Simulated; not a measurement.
Si2H6O7 at 2 levels of theory: results, times and hardware

Si2H6O7 has 15 atoms, and is taken here as neutral and with spin multiplicity 3, which need not be its ground state. A run at the PBE0-D4/def2-TZVP level (327 basis functions) needed 91 s, on 4 threads of an Arm Neoverse V1. Every run below took under five minutes.

Neighbour distances: Si–O 1.64 to 1.67 Å, O–H 0.96 to 0.97 Å. Single points, computed with an electronic-structure code. Settings: def2-TZVP (327 functions); unrestricted; no search from other starts. Each run used 4 threads of an Arm Neoverse V1.

Method   Energy (hartree)  Wall time  Notes
PBE-D4   −1108.79206       12 s       started from an earlier run
PBE0-D4  −1108.79923       91 s

No ratio is drawn from the two times, since the runs differ in settings.

The PBE0-D4 run was launched with:
    dft run in.yaml --threads 4 --pin off --events-out ev --progress --plain --max-ram 4787MiB

Times are wall-clock times, each measured once on a host shared with other jobs, which makes it rough. The program was a development build of December 2026, and later builds may differ in speed. The results hold for the settings shown, and need not be converged.
